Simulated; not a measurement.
# Timings for CsBr2F: PBE, G₀W₀@PBE and more

The system is a crystal of composition CsBr2F. A run at the G₀W₀@PBE level (4 atoms, 4×4×2 k mesh) finished in 5.6 min, on 2 threads of an Arm Neoverse N1. Every run below took under ten minutes.

Cell: 4 atoms, space group P4/mmm, edges of 4.270, 4.270 and 7.332 Å, angles of 90°, 33.41 Å³ per atom. Single points, computed with an electronic-structure code. Settings: no spin polarisation. Each run used 2 threads of an Arm Neoverse N1.

| Method | Basis | k mesh | Gap (eV) | Pressure (GPa) | Largest force (eV/Å) | Wall time | Notes |
| --- | --- | --- | --- | --- | --- | --- | --- |
| PBE | PAW, 420 eV | 6×6×4 | 1.80 | 1.0 | 0.146 | 10 s | also forces, stress and bands on a path |
| r²SCAN | PAW, 500 eV | 6×6×4 | 2.14 | 0.0 | 0.000 | 16 s | also forces, stress and bands on a path |
| HSE06 | PAW, 420 eV | 4×4×2 | 3.13 | 0.2 | 0.647 | 1.9 min | also forces, stress and bands on a path |
| PBE0 | PAW, 420 eV | 4×4×2 | 3.88 | 0.1 | 0.666 | 1.8 min | also forces, stress and bands on a path |
| G₀W₀@PBE | PAW, 420 eV | 4×4×2 | 4.13 | – | – | 5.6 min | 398 empty bands; screening to 120 eV; contour deformation |

No ratio to PBE is drawn for the higher levels, since the runs differ in settings. The 4.13 eV of G₀W₀@PBE is a quasiparticle gap; its starting point has 1.80 eV.

Starting cell: 4 atoms, space group P4/mmm, edges of 4.386, 4.386 and 7.380 Å, angles of 90°, 35.50 Å³ per atom. Relaxations of cell and atoms, run with an electronic-structure code. Settings: a 6×6×4 k mesh; no spin polarisation. Each one ran with 2 threads of an Arm Neoverse N1.

| Method | Basis | Relaxed volume (Å³/atom) | Gap (eV) | Wall time |
| --- | --- | --- | --- | --- |
| PBEsol | PAW, 420 eV | 32.51 | 1.73 | 36 s |
| r²SCAN | PAW, 500 eV | 33.41 | 2.14 | 64 s |

No cost ratio is given, since the runs differ in settings.

The G₀W₀@PBE run was launched with `dft run input.yaml --threads 2 --pin off --max-ram 2211MiB --backend cpu --events-out ev --progress --plain --runs-dir out`.

Times are wall-clock times, each measured once on a host shared with other jobs, which makes it rough. The times of the program are those of a development build of December 2026. Gaps are read on the k mesh, which can miss the band edges. Results belong to these settings; their convergence is not shown here.
